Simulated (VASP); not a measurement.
# Timings for BN: PBE and r²SCAN

The system is a crystal of composition BN. A run at the r²SCAN level (8 atoms, 4×4×8 k mesh) took 2.8 min in VASP, with 1 MPI rank on an Intel Xeon Platinum 8259CL (Cascade Lake).

Cell: 8 atoms, space group P4_2/mnm, edges of 4.424, 4.424 and 2.550 Å, angles of 90°, 6.24 Å³ per atom. Single points with forces and stress, computed with VASP 6.6.1. Settings: plane waves to 520 eV with PAW (B, N); no spin polarisation.

| Method | k mesh | Gap (eV) | Pressure (GPa) | Largest force (eV/Å) | Wall time | Hardware |
| --- | --- | --- | --- | --- | --- | --- |
| PBE | 6×6×10 | 4.81 | −0.1 | 0.003 | 46 s | 1 MPI rank, AMD EPYC 9R45 (Zen 5) |
| r²SCAN | 4×4×8 | 5.42 | −4.1 | 0.056 | 2.8 min | 1 MPI rank, Intel Xeon Platinum 8259CL (Cascade Lake) |

No ratio is drawn from the two times, since the runs differ in hardware and settings. The time of r²SCAN includes a first step with PBE, which took 34 s.

Each step of the r²SCAN run was launched with `mpirun -np 1 vasp_std > vasp.out`.

Each time is the wall time of a single run on a host shared with other jobs, which makes it rough. Gaps are read on the k mesh, which can miss the band edges. The results hold for the settings shown, and need not be converged.
